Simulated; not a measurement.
The cost of calculations on C2H6ClFHfOSe

C2H6ClFHfOSe has 13 atoms, and is taken here with a charge of +1 and with spin multiplicity 2. A run at the CCSD(T)/def2-TZVPP level (354 basis functions) finished in 5.8 min, on one NVIDIA H100 GPU and 2 threads of an AMD EPYC 7R13 (Zen 3). Every run below took under ten minutes.

Neighbour distances include: Hf–Se 2.57 Å, Hf–Cl 2.35 Å, Hf–F 1.90 Å, Hf–O 1.89 Å. Single points, computed with an electronic-structure code. Settings: unrestricted; core potential. Each one ran with one NVIDIA H100 GPU and 2 threads of an AMD EPYC 7R13 (Zen 3).

Method     Basis                       Energy (hartree)  Correlation energy (hartree)  Wall time  Notes
PBE-D4     def2-TZVPP (354 functions)  −3163.95495       –                             11 s
r²SCAN-D4  def2-TZVPP (354 functions)  −3164.61583       –                             8.0 s
B3LYP-D4   def2-TZVPP (354 functions)  −3164.84152       –                             4.9 s
PBE0-D4    def2-TZVPP (354 functions)  −3164.03766       –                             4.5 s
ωB97M-V    def2-TZVPP (354 functions)  −3164.42190       –                             11 s
B2PLYP     def2-TZVPP (354 functions)  −3163.96789       –                             11 s       18 frozen orbitals
MP2        def2-QZVPP (648 functions)  −3162.56731       −2.01421                      11 s       18 frozen orbitals
CCSD(T)    def2-TZVPP (354 functions)  −3162.16597       −1.68590                      5.8 min    18 frozen orbitals

No ratio to PBE-D4/def2-TZVPP is drawn for the higher levels, because of different settings or searches for a lower state.

The CCSD(T)/def2-TZVPP run was launched with:
    dft run in.yaml --threads 2 --pin off --events-out ev --progress --plain --max-ram 22528MiB --backend cuda --devices 0, --max-vram 18GiB

Each time is the wall time of a single run on a host shared with other jobs, which makes it rough. Other jobs may have used the GPU too. The program was a development build of December 2026, and later builds may differ in speed. Unless noted, its times include a search for a lower state from other starts. Results belong to these settings; their convergence is not shown here.
